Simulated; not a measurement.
# What PBE and r²SCAN cost for Zr2Pb2O3

The system is a crystal of composition Zr2Pb2O3. A run at the r²SCAN level (7 atoms, 10×10×4 k mesh) needed 94 s, on 1 thread of an Intel Xeon at 2.5 GHz (Skylake/Cascade Lake). Every run below took under five minutes.

Cell: 7 atoms, space group P4/mmm, edges of 3.159, 3.159 and 13.145 Å, angles of 90°, 18.74 Å³ per atom. Single points with forces and stress, run with an electronic-structure code. Settings: no spin polarisation. Hardware for each run: 1 thread of an Intel Xeon at 2.5 GHz (Skylake/Cascade Lake).

| Method | Basis | k mesh | Gap (eV) | Pressure (GPa) | Largest force (eV/Å) | Wall time |
| --- | --- | --- | --- | --- | --- | --- |
| PBE | PAW, 420 eV | 8×8×2 | none | 0.2 | 0.112 | 23 s |
| r²SCAN | PAW, 500 eV | 10×10×4 | none | −2.2 | 0.161 | 94 s |

No cost ratio is given, since the runs differ in settings.

The r²SCAN run was launched with `dft run input.yaml --threads 1 --pin off --max-ram 2560MiB --backend cpu --events-out ev --progress --plain --runs-dir out`.

Each time is the wall time of a single run on a shared host, where other jobs can slow it. The times of the program are those of a development build of December 2026. The results hold for the settings shown, and need not be converged.
